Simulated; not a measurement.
# What PBE and CCSD(T) cost for C2Si3

C2Si3 has 5 atoms, and is taken here with a charge of +1 and with spin multiplicity 2. A run at the CCSD(T)/def2-TZVPP level (188 basis functions) needed 50 s, on 4 threads of an Intel Xeon at 2.8 GHz, building on an earlier run. Every run below took under a minute.

Neighbour distances: Si–Si 2.32 to 2.40 Å, Si–C 1.82 to 2.21 Å, C–C 1.32 Å. Single points, computed with an electronic-structure code. Settings: unrestricted; no search from other starts. Hardware for each run: 4 threads of an Intel Xeon at 2.8 GHz.
- PBE-D4 (def2-TZVP, 173 functions; started from an earlier run): 2.2 s; energy −943.77021 hartree
- r²SCAN-D4 (def2-TZVP, 173 functions; started from an earlier run): 4.4 s; energy −944.15842 hartree
- PBE0-D4 (def2-TZVP, 173 functions): 3.8 s; energy −943.83162 hartree
- CCSD(T) (def2-TZVPP, 188 functions; 17 frozen orbitals; started from an earlier run): 50 s; energy −942.76677 hartree, correlation energy −0.63092 hartree

No ratio to PBE-D4/def2-TZVP is drawn for r²SCAN-D4/def2-TZVP, PBE0-D4/def2-TZVP or CCSD(T)/def2-TZVPP, because of different settings or a start from an earlier run. ⟨S²⟩ of the unrestricted determinant reaches 1.13, against 0.75 for a pure spin state. The T1 diagnostic reaches 0.051, so coupled cluster is less dependable here than usual.

The CCSD(T)/def2-TZVPP run was launched with `dft run in.yaml --threads 4 --pin off --events-out ev --progress --plain --max-ram 4787MiB`.

Each time is the wall time of a single run on a shared host, where other jobs can slow it. The program was a development build of December 2026, and later builds may differ in speed. Results belong to these settings; their convergence is not shown here.
